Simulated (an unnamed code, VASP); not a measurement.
# ThSb: results and run times by method

The system is a crystal of composition ThSb. A run at the r²SCANh-D3(BJ) level (2 atoms, 4×4×4 k mesh) took 19 s in the unnamed code, on 2 threads of an Arm Neoverse V2.

Cell: 2 atoms, space group Fm-3m, edges of 4.468 Å, angles of 60°, 31.52 Å³ per atom. Single points with forces and stress, run with the unnamed code. Settings: no spin polarisation.

| Method | Basis | k mesh | Gap (eV) | Pressure (GPa) | Wall time | Hardware | Notes |
| --- | --- | --- | --- | --- | --- | --- | --- |
| PBE | PAW, 420 eV | 12×12×12 | none | 2.1 | 42 s | 1 thread, Arm Neoverse V2 | also analysis of states |
| r²SCAN | PAW, 500 eV | 12×12×12 | none | 2.4 | 4.9 min | 1 thread, Arm Neoverse V2 | also analysis of states and optical spectra |
| r²SCANh-D3(BJ) | PAW, 500 eV | 4×4×4 | none | 0.3 | 19 s | 2 threads, Arm Neoverse V2 |  |

No ratio to PBE is drawn for r²SCAN or r²SCANh-D3(BJ), since the runs differ in hardware or settings.

The starting cell is the same as above. Relaxations of cell and atoms, computed with VASP 6.6.1. Settings: no spin polarisation.

| Method | Basis | k mesh | Relaxed volume (Å³/atom) | Gap (eV) |
| --- | --- | --- | --- | --- |
| PBEsol | PAW (Sb, Th), 500 eV | 5×5×5 | 31.16 | none |
| r²SCAN | PAW (Sb, Th), 600 eV | 9×9×9 | 32.42 | none |

The r²SCANh-D3(BJ) run was launched with `dft run input.yaml --threads 2 --pin off --max-ram 5632MiB --backend cpu --events-out ev --progress --plain --runs-dir out`.

Times are wall-clock times, each measured once on a host shared with other jobs, which makes it rough. The times of the unnamed code are those of a development build of December 2026. Some runs may not have reached the lowest state. The results hold for the settings shown, and need not be converged.
